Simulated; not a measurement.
# How long does HSE06 take for CsGeI3?

The system is a crystal of composition CsGeI3. A run at the HSE06 level (5 atoms, 4×4×4 k mesh) needed 69 s, on 4 threads of an Intel Xeon 6975P-C (Granite Rapids).

Cell: 5 atoms, space group Pm-3m, edges of 5.962 Å, angles of 90°, 42.38 Å³ per atom. Single points with forces, stress and bands on a path, computed with an electronic-structure code. Settings: a 4×4×4 k mesh; no spin polarisation. Each run used 4 threads of an Intel Xeon 6975P-C (Granite Rapids).

| Method | Basis | Gap (eV) | Pressure (GPa) | Wall time | Notes |
| --- | --- | --- | --- | --- | --- |
| PBE | PAW, 420 eV | 0.56 | 0.5 | 1.3 s |  |
| r²SCAN | PAW, 500 eV | 0.63 | 0.0 | 3.0 s | also fields on a grid |
| HSE06 | PAW, 420 eV | 0.94 | 0.1 | 69 s |  |

No ratio to PBE is drawn for r²SCAN or HSE06, since the runs differ in settings. The gap is 0.38 eV wider with HSE06 than with PBE.

The HSE06 run was launched with `dft run input.yaml --threads 4 --pin off --max-ram 4608MiB --backend cpu --events-out ev --progress --plain --runs-dir out`.

Each time is the wall time of a single run on a host shared with other jobs, which makes it rough. The program was a development build of December 2026, and later builds may differ in speed. Gaps are read on the k mesh, which can miss the band edges. The results hold for the settings shown, and need not be converged.
